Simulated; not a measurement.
# AlSiNH3F: results and run times by method

AlSiNH3F (SMILES N[Si][AlH][F]) has 7 atoms, and is taken here as neutral and with spin multiplicity 1. A run at the r²SCAN-D4/def2-SVP level (79 basis functions) took 4.2 s, on 1 thread of an AMD EPYC (Zen 3). Every run below took under ten seconds.

Neighbour distances include: Al–Si 2.41 Å, Al–F 1.66 Å, Si–N 1.72 Å, Al–H 1.58 Å. Single points, computed with an electronic-structure code. Each one ran with 1 thread of an AMD EPYC (Zen 3).
- r²SCAN-D4 (def2-SVP, 79 functions; no search from other starts): 4.2 s; energy −687.94060 hartree, HOMO–LUMO gap 1.40 eV
- HF (STO-3G, 31 functions): 0.48 s; energy −678.12152 hartree

No cost ratio is given, since the runs differ in settings.

The r²SCAN-D4/def2-SVP run was launched with `dft run input.yaml --threads 1 --pin off --max-ram 2610MiB --events-out events.jsonl --progress --plain --runs-dir runs`.

Each time is the wall time of a single run on a shared host, where other jobs can slow it. The times of the program are those of a development build of December 2026. Unless noted, its times include a search for a lower state from other starts. The results hold for the settings shown, and need not be converged.
